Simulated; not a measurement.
# CaAlF5: results and run times by method

The system is a crystal of composition CaAlF5. A run at the HSE06 level (14 atoms, 4×4×2 k mesh) took 48 s, on one NVIDIA H100 GPU and 2 threads of an AMD EPYC 7R13 (Zen 3).

Cell: 14 atoms, space group C2/c, edges of 5.383, 5.383 and 7.324 Å, angles of 110°, 110° and 71.8°, 13.05 Å³ per atom. Single points with forces, stress and bands on a path, run with an electronic-structure code. Settings: no spin polarisation. Each one ran with one NVIDIA H100 GPU and 2 threads of an AMD EPYC 7R13 (Zen 3).
- PBE (plane waves to 420 eV with PAW; 6×6×4 mesh): 8.1 s; gap 7.41 eV, pressure 3.9 GPa, largest force 0.264 eV/Å
- r²SCAN (plane waves to 500 eV with PAW; 6×6×4 mesh; also fields on a grid): 7.0 s; gap 8.21 eV, pressure 0.0 GPa, largest force 0.005 eV/Å
- HSE06 (plane waves to 420 eV with PAW; 4×4×2 mesh): 48 s; gap 9.63 eV, pressure 0.8 GPa, largest force 0.079 eV/Å
- PBE0 (plane waves to 420 eV with PAW; 4×4×2 mesh): 41 s; gap 10.41 eV, pressure 0.8 GPa, largest force 0.080 eV/Å

No ratio to PBE is drawn for r²SCAN, HSE06 or PBE0, since the runs differ in settings.

Starting cell: 14 atoms, space group C2/c, edges of 5.448, 5.448 and 7.448 Å, angles of 110°, 110° and 72°, 13.61 Å³ per atom. Relaxations of cell and atoms, run with an electronic-structure code. Settings: a 6×6×4 k mesh; no spin polarisation. Hardware for each run: one NVIDIA H100 GPU and 2 threads of an AMD EPYC 7R13 (Zen 3).
- PBEsol (plane waves to 420 eV with PAW): 17 s; relaxed volume 13.09 Å³/atom, gap 7.26 eV
- r²SCAN (plane waves to 500 eV with PAW): 17 s; relaxed volume 13.05 Å³/atom, gap 8.21 eV

No cost ratio is given, since the runs differ in settings.

Times are wall-clock times, each measured once on a host shared with other jobs, which makes it rough. Other jobs may have used the GPU too. The program was a development build of December 2026, and later builds may differ in speed. Gaps are read on the k mesh, which can miss the band edges. The results hold for the settings shown, and need not be converged.
